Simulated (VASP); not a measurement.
# Ti3In at 3 levels of theory: results, times and hardware

The system is a crystal of composition Ti3In. A relaxation of cell and atoms at the r²SCAN-D4 level (4 atoms, 7×7×7 k mesh) finished in 8.3 min in VASP, with 1 MPI rank on an Intel Xeon Platinum 8559C (Emerald Rapids).

Starting cell: 4 atoms, space group Fm-3m, edges of 4.697 Å, angles of 60°, 18.31 Å³ per atom. Relaxations of cell and atoms, run with VASP 6.6.1. Settings: no spin polarisation.
- LDA (plane waves to 500 eV with PAW (In_d, Ti_sv); 11×11×11 mesh): 6.3 min with 1 MPI rank on an Intel Xeon; relaxed volume 16.81 Å³/atom, no gap
- LAK (plane waves to 600 eV with PAW (In_d, Ti_sv); 7×7×7 mesh): 13 min with 1 MPI rank on an Intel Xeon Platinum 8559C (Emerald Rapids); relaxed volume 18.86 Å³/atom, no gap
- r²SCAN-D4 (plane waves to 600 eV with PAW (In_d, Ti_sv); 7×7×7 mesh): 8.3 min with 1 MPI rank on an Intel Xeon Platinum 8559C (Emerald Rapids); relaxed volume 17.88 Å³/atom, no gap

No ratio to LDA is drawn for LAK or r²SCAN-D4, since the runs differ in hardware and settings.

The r²SCAN-D4 run was launched with `mpirun -np 1 vasp_std > vasp.out`.

Times are wall-clock times, each measured once on a host shared with other jobs, which makes it rough. The results hold for the settings shown, and need not be converged.
